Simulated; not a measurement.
# How long does CCSD(T) take for C5H3N3O3Si?

C5H3N3O3Si has 15 atoms, and is taken here as neutral and with spin multiplicity 1. A run at the CCSD(T)/def2-TZVPP level (425 basis functions) finished in 30 s, on one NVIDIA H100 GPU and 2 threads of an AMD EPYC 7R13 (Zen 3), building on an earlier run.

Neighbour distances include: Si–N 1.72 Å, Si–C 1.85 Å, C–O 1.18 Å, C–N 1.21 Å. Single points, computed with an electronic-structure code. Settings: no search from other starts.

| Method | Basis | Energy (hartree) | Correlation energy (hartree) | HOMO–LUMO gap (eV) | Dipole (D) | Wall time | Hardware | Notes |
| --- | --- | --- | --- | --- | --- | --- | --- | --- |
| PBE-D4 | def2-TZVP (396 functions) | −871.37412 | – | 4.98 | 2.91 | 2.4 s | 1 × NVIDIA H100 + 2 threads, AMD EPYC 7R13 (Zen 3) | started from an earlier run; also forces |
| revPBE-D4 | def2-TZVP (396 functions) | −871.97812 | – | 5.00 | – | 2.9 s | 1 × NVIDIA H100 + 2 threads, AMD EPYC 7R13 (Zen 3) | started from an earlier run |
| B97M-V | def2-TZVP (396 functions) | −871.99171 | – | 5.49 | – | 6.5 s | 1 × NVIDIA H100 + 2 threads, AMD EPYC 7R13 (Zen 3) | started from an earlier run |
| r²SCAN-D4 | def2-TZVP (396 functions) | −871.82971 | – | 5.43 | 2.98 | 3.1 s | 1 × NVIDIA H100 + 2 threads, AMD EPYC 7R13 (Zen 3) | started from an earlier run; also forces |
| HF | 6-31G (118 functions) | −867.73317 | – | 13.76 | – | 2.0 s | 2 threads, AMD EPYC 7R13 (Zen 3) |  |
| B3LYP-D4 | 6-31G (118 functions) | −871.64184 | – | 6.89 | – | 3.6 s | 2 threads, AMD EPYC 7R13 (Zen 3) |  |
| PBE0-D4 | def2-TZVP (396 functions) | −871.38040 | – | 7.17 | – | 4.1 s | 1 × NVIDIA H100 + 2 threads, AMD EPYC 7R13 (Zen 3) | started from an earlier run |
| ωB97M-V | def2-TZVP (396 functions) | −871.96806 | – | 11.50 | – | 6.0 s | 1 × NVIDIA H100 + 2 threads, AMD EPYC 7R13 (Zen 3) | started from an earlier run |
| MP2 | def2-TZVP (396 functions) | −870.46466 | −2.10697 | – | – | 6.5 s | 1 × NVIDIA H100 + 2 threads, AMD EPYC 7R13 (Zen 3) | 16 frozen orbitals; started from an earlier run |
| RPA@PBE | def2-TZVP (396 functions) | −871.42277 | −3.21126 | – | – | 8.5 s | 1 × NVIDIA H100 + 2 threads, AMD EPYC 7R13 (Zen 3) | 16 frozen orbitals; started from an earlier run |
| CCSD(T) | def2-TZVPP (425 functions) | −870.58111 | −2.22223 | – | – | 30 s | 1 × NVIDIA H100 + 2 threads, AMD EPYC 7R13 (Zen 3) | 16 frozen orbitals; started from an earlier run |

At the same numerical settings on the same kind of machine, B3LYP-D4/6-31G took about 1.8 times as long as HF/6-31G. No ratio to HF/6-31G is drawn for the other higher levels, since the runs differ in hardware and settings.

The CCSD(T)/def2-TZVPP run was launched with `dft run in.yaml --threads 2 --pin off --events-out ev --progress --plain --max-ram 32768MiB --backend cuda --devices 0, --max-vram 18GiB`.

Each time is the wall time of a single run on a shared host, where other jobs can slow it. Other jobs may have used the GPU too. The program was a development build of December 2026, and later builds may differ in speed. The results hold for the settings shown, and need not be converged.
